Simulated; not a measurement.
# The cost of calculations on ZnH4O2

ZnH4O2 has 7 atoms, and is taken here as neutral and with spin multiplicity 1. A run at the CCSD(T)/def2-TZVPP level (182 basis functions) finished in 29 s, on 4 threads of an Arm Neoverse V2. Every run below took under a minute.

Neighbour distances: Zn–O 1.77 Å, O–H 0.96 Å, H–H 0.75 Å. No bond of normal length joins ZnH2O2 and H2, which come within 2.49 Å. The geometry need not be a minimum. Single points, run with an electronic-structure code. Each run used 4 threads of an Arm Neoverse V2.

| Method | Basis | Energy (hartree) | Correlation energy (hartree) | HOMO–LUMO gap (eV) | Wall time | Notes |
| --- | --- | --- | --- | --- | --- | --- |
| LDA | def2-TZVPP (182 functions) | −1928.32575 | – | – | 0.65 s |  |
| PBE-D4 | def2-TZVPP (182 functions) | −1931.90064 | – | – | 0.95 s |  |
| B97M-V | def2-TZVPP (182 functions) | −1931.92150 | – | – | 4.4 s |  |
| r²SCAN-D4 | def2-TZVPP (182 functions) | −1932.24140 | – | – | 1.9 s |  |
| HF | STO-3G (32 functions) | −1907.21894 | – | – | 0.25 s |  |
| B3LYP-D4 | def2-TZVPP (182 functions) | −1932.39083 | – | – | 1.2 s |  |
| PBE0-D4 | def2-TZVPP (182 functions) | −1931.91415 | – | 7.12 | 1.2 s |  |
| ωB97M-V | def2-TZVPP (182 functions) | −1932.17425 | – | – | 3.8 s |  |
| PBE-QIDH | def2-TZVPP (182 functions) | −1931.65021 | – | – | 2.2 s | 11 frozen orbitals |
| MP2 | def2-QZVPP (334 functions) | −1931.09156 | −1.11512 | – | 6.5 s | 11 frozen orbitals |
| RPA@PBE | def2-TZVPP (182 functions) | −1931.31039 | −1.45391 | – | 2.5 s | 11 frozen orbitals |
| CCSD(T) | def2-TZVPP (182 functions) | −1930.95299 | −1.02854 | – | 29 s | 11 frozen orbitals |

At the same numerical settings on the same kind of machine, PBE-QIDH/def2-TZVPP took about 0.52 times as long as B97M-V/def2-TZVPP, RPA@PBE/def2-TZVPP about 0.56 times and CCSD(T)/def2-TZVPP about 6.7 times. A ratio under one can come from fewer iterations or a quieter host. No ratio to B97M-V/def2-TZVPP is drawn for MP2/def2-QZVPP, since the runs differ in settings.

The CCSD(T)/def2-TZVPP run was launched with `dft run in.yaml --threads 4 --pin off --events-out ev --progress --plain --max-ram 9574MiB`.

Each time is the wall time of a single run on a host shared with other jobs, which makes it rough. The program was a development build of December 2026, and later builds may differ in speed. Unless noted, its times include a search for a lower state from other starts. The results hold for the settings shown, and need not be converged.
